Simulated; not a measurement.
# The cost of calculations on C6H14F2O4Zr

C6H14F2O4Zr has 27 atoms, and is taken here with a charge of −1 and with spin multiplicity 2. A run at the PBE0-D4/def2-SVP level (269 basis functions) took 24 s, on 4 threads of an Intel Xeon Platinum 8488C (Sapphire Rapids).

Neighbour distances include: Zr–F 1.93 to 1.97 Å, Zr–O 1.98 to 2.45 Å, Zr–C 3.02 to 3.04 Å, C–O 1.39 to 1.43 Å. Single points, computed with an electronic-structure code. Settings: def2-SVP (269 functions); unrestricted; no search from other starts; core potential. Each one ran with 4 threads of an Intel Xeon Platinum 8488C (Sapphire Rapids).

| Method | Energy (hartree) | Wall time | Notes |
| --- | --- | --- | --- |
| PBE-D4 | −783.59695 | 10 s | started from an earlier run |
| HF | −779.84418 | 17 s | started from an earlier run |
| PBE0-D4 | −783.59010 | 24 s |  |

No ratio to PBE-D4 is drawn for PBE0-D4, since the runs differ in settings. The highest filled level lies above zero in at least one run, where the extra charge is then held only by the finite basis.

The PBE0-D4 run was launched with `dft run in.yaml --threads 4 --pin off --events-out ev --progress --plain --max-ram 6963MiB`.

Each time is the wall time of a single run on a host shared with other jobs, which makes it rough. The times of the program are those of a development build of December 2026. Results belong to these settings; their convergence is not shown here.
